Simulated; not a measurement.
How long does PBE0 take for CLiOSe?

CLiOSe (SMILES O=[C+][Li-][Se-]) has 4 atoms, and is taken here with a charge of −1 and with spin multiplicity 3, which need not be its ground state. A run at the PBE0/def2-TZVPD level (151 basis functions) took 22 s, on 2 threads of an Arm Neoverse V2.

Neighbour distances: Li–Se 2.21 Å, C–O 1.17 Å, Li–C 1.95 Å. Single point, computed with an electronic-structure code. Settings: def2-TZVPD (151 functions); unrestricted. PBE0 took 22 s on 2 threads of an Arm Neoverse V2. Result: energy −2522.03355 hartree.

Another geometry was used too. Neighbour distances: Li–Se 2.23 Å, C–O 1.14 Å, Li–C 2.08 Å. Single point, run with an electronic-structure code. Settings: def2-SVPD (96 functions); unrestricted; no search from other starts. r²SCAN-D4 took 4.8 s on 2 threads of an Arm Neoverse V2. Result: energy −2521.97331 hartree.

The PBE0/def2-TZVPD run was launched with:
    dft run input.yaml --threads 2 --pin off --max-ram 4350MiB --events-out events.jsonl --progress --plain --runs-dir runs

Each time is the wall time of a single run on a shared host, where other jobs can slow it. The times of the program are those of a development build of December 2026. Unless noted, its times include a search for a lower state from other starts. The results hold for the settings shown, and need not be converged.
